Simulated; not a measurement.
# What HF and r²SCAN cost for CHNaS

CHNaS (SMILES C#[S][Na]) has 4 atoms, and is taken here as neutral and with spin multiplicity 1. A run at the r²SCAN-D4/def2-SVP level (52 basis functions) took 2.7 s, on 1 thread of an Intel Xeon at 2.5 GHz (Skylake/Cascade Lake). Every run below took under ten seconds.

Neighbour distances: Na–S 2.59 Å, C–S 1.63 Å, C–H 1.10 Å. Single points, run with an electronic-structure code. Each run used 1 thread of an Intel Xeon at 2.5 GHz (Skylake/Cascade Lake).
- r²SCAN-D4 (def2-SVP, 52 functions; no search from other starts): 2.7 s; energy −598.81009 hartree
- HF (STO-3G, 24 functions): 0.47 s; energy −590.85997 hartree

No cost ratio is given, since the runs differ in settings.

The r²SCAN-D4/def2-SVP run was launched with `dft run input.yaml --threads 1 --pin off --max-ram 2610MiB --events-out events.jsonl --progress --plain --runs-dir runs`.

Times are wall-clock times, each measured once on a host shared with other jobs, which makes it rough. The times of the program are those of a development build of December 2026. Unless noted, its times include a search for a lower state from other starts. Results belong to these settings; their convergence is not shown here.
